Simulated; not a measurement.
# C2GeP at 2 levels of theory: results, times and hardware

C2GeP has 4 atoms, and is taken here with a charge of +1 and with spin multiplicity 1. A run at the r²SCAN-D4/def2-SVP level (78 basis functions) took 2.3 s, on 1 thread of an Arm Neoverse V1.

Neighbour distances: Ge–P 2.64 Å, Ge–C 1.94 Å, C–P 1.80 to 1.82 Å, C–C 1.35 Å. Single points, computed with an electronic-structure code. Each run used 1 thread of an Arm Neoverse V1.

| Method | Basis | Energy (hartree) | HOMO–LUMO gap (eV) | Wall time | Notes |
| --- | --- | --- | --- | --- | --- |
| r²SCAN-D4 | def2-SVP (78 functions) | −2493.61186 | 1.53 | 2.3 s | no search from other starts |
| HF | STO-3G (37 functions) | −2463.08633 | – | 0.26 s |  |

No ratio is drawn from the two times, since the runs differ in settings.

The r²SCAN-D4/def2-SVP run was launched with `dft run input.yaml --threads 1 --pin off --max-ram 2610MiB --events-out events.jsonl --progress --plain --runs-dir runs`.

Each time is the wall time of a single run on a shared host, where other jobs can slow it. The times of the program are those of a development build of December 2026. Unless noted, its times include a search for a lower state from other starts. Results belong to these settings; their convergence is not shown here.
